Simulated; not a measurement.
# C3H7B2F: results and run times by method

C3H7B2F (SMILES C=CBB(C)F) has 13 atoms, and is taken here as neutral and with spin multiplicity 1. A run at the CCSD(T)/def2-TZVPP level (284 basis functions) finished in 5.0 min, on 4 threads of an Arm Neoverse V1. Every run below took under ten minutes.

Neighbour distances include: B–F 1.34 Å, C–C 1.34 Å, B–C 1.54 to 1.57 Å, B–B 1.69 Å. Single points, computed with an electronic-structure code. Each run used 4 threads of an Arm Neoverse V1.

| Method | Basis | Energy (hartree) | Correlation energy (hartree) | HOMO–LUMO gap (eV) | Dipole (D) | Wall time | Notes |
| --- | --- | --- | --- | --- | --- | --- | --- |
| PBE-D4 | def2-TZVPP (284 functions) | −267.85019 | – | 3.10 | 1.79 | 2.9 s | also forces |
| r²SCAN-D4 | def2-TZVPP (284 functions) | −268.04187 | – | 3.62 | 1.82 | 5.5 s | also forces |
| B3LYP-D4 | def2-TZVPP (284 functions) | −268.22748 | – | 5.13 | 1.85 | 5.5 s | also forces |
| PBE0-D4 | def2-TZVPP (284 functions) | −267.88179 | – | 5.50 | – | 3.2 s |  |
| ωB97X-V | def2-TZVPP (284 functions) | −268.11387 | – | 10.16 | – | 9.0 s |  |
| B2PLYP | def2-TZVPP (284 functions) | −267.97747 | – | – | – | 7.5 s | 6 frozen orbitals |
| MP2 | def2-QZVPP (552 functions) | −267.63111 | −1.00021 | – | – | 36 s | 6 frozen orbitals |
| CCSD(T) | def2-TZVPP (284 functions) | −267.64031 | −1.02131 | – | – | 5.0 min | 6 frozen orbitals |

With matching settings and hardware, r²SCAN-D4/def2-TZVPP took about 1.9 times as long as PBE-D4/def2-TZVPP, and B3LYP-D4/def2-TZVPP about 1.9 times. No ratio to PBE-D4/def2-TZVPP is drawn for the other higher levels, since the runs differ in settings.

The CCSD(T)/def2-TZVPP run was launched with `dft run in.yaml --threads 4 --pin off --events-out ev --progress --plain --max-ram 10444MiB`.

Times are wall-clock times, each measured once on a host shared with other jobs, which makes it rough. The program was a development build of December 2026, and later builds may differ in speed. Unless noted, its times include a search for a lower state from other starts. Results belong to these settings; their convergence is not shown here.
